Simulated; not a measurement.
# How long does r²SCANh take for VHO2ClF?

VHO2ClF has 6 atoms, and is taken here with a charge of +1 and with spin multiplicity 2. A run at the r²SCANh/def2-SVPD level (138 basis functions) finished in 36 s, on 4 threads of an Arm Neoverse V1.

Neighbour distances: V–Cl 2.15 Å, V–F 1.72 Å, V–O 1.55 to 1.74 Å, O–H 0.96 Å. Single points with forces, computed with an electronic-structure code. Hardware for each run: 4 threads of an Arm Neoverse V1.

| Method | Basis | Energy (hartree) | Wall time | Notes |
| --- | --- | --- | --- | --- |
| r²SCAN-D3(BJ)-ATM | aug-cc-pVDZ (164 functions) | −1654.79616 | 30 s | unrestricted; density fitting |
| r²SCANh | def2-SVPD (138 functions) | −1654.22830 | 36 s | restricted open-shell |

No cost ratio is given, since the runs differ in settings.

The r²SCANh/def2-SVPD run was launched with `dft run in.yaml --threads 4 --pin off --events-out ev --progress --plain --max-ram 10444MiB`.

Each time is the wall time of a single run on a shared host, where other jobs can slow it. The times of the program are those of a development build of December 2026. Unless noted, its times include a search for a lower state from other starts. The results hold for the settings shown, and need not be converged.
